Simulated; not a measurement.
Ge2H6F2: results and run times by method

Ge2H6F2 has 10 atoms, and is taken here as neutral and with spin multiplicity 1. A geometry optimisation at the B3LYP-D4/def2-SVP level (122 basis functions) took 12 s, on 4 threads of an Arm Neoverse V2. Every run below took under a minute.

Neighbour distances at the start: Ge–F 1.74 Å, Ge–H 1.53 to 1.55 Å. No bond of normal length joins GeH2F2 and GeH4, which come within 1.87 Å. Geometry optimisation, run with an electronic-structure code. Settings: def2-SVP (122 functions). B3LYP-D4 took 12 s on 4 threads of an Arm Neoverse V2. Result: energy −4356.76073 hartree, dipole 2.76 D.

Neighbour distances at the start: Ge–F 1.72 Å, Ge–H 1.52 to 1.54 Å. No bond of normal length joins GeH2F2 and GeH4, which come within 1.88 Å. Geometry optimisation, run with an electronic-structure code. Settings: def2-SVP (122 functions). HF took 30 s on 2 threads of an Arm Neoverse V2. Result: energy −4352.46484 hartree, dipole 2.74 D.

The B3LYP-D4 run was launched with:
    dft run input.yaml --threads 4 --pin off --max-ram 5120MiB --backend cpu --events-out ev --progress --plain --runs-dir out

Times are wall-clock times, each measured once on a shared host, where other jobs can slow it. The program was a development build of December 2026, and later builds may differ in speed. Unless noted, its times include a search for a lower state from other starts. The results hold for the settings shown, and need not be converged.
